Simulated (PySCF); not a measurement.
C5H7FO2: results and run times by method

C5H7FO2 (SMILES O=C1CCCC(F)O1) has 15 atoms, and is taken here as neutral and with spin multiplicity 1. An NMR calculation at the PBE0/pcSseg-1 level (171 basis functions) finished in 24 s in PySCF, on 1 thread of an Arm Neoverse V2. Every run below took under a minute.

Neighbour distances: C–F 1.38 Å, C–O 1.19 to 1.38 Å, C–C 1.51 to 1.53 Å, C–H 1.09 to 1.10 Å. NMR calculations, run with PySCF 2.14.0 (with in-house routines). Settings: density fitting. Hardware for each run: 1 thread of an Arm Neoverse V2.

Method  Basis                        Mean C shielding (ppm)  Mean H shielding (ppm)  HOMO–LUMO gap (eV)  Wall time  Notes
PBE0    pcSseg-1 (171 functions)     113.3                   28.93                   8.02                24 s       also field gradients
WP04    Sadlej pVTZ (255 functions)  111.9                   29.12                   6.81                49 s       continuum solvent, dichloromethane

No cost ratio is given, since the runs differ in settings.

Each time is the wall time of a single run on a shared host, where other jobs can slow it. The results hold for the settings shown, and need not be converged.
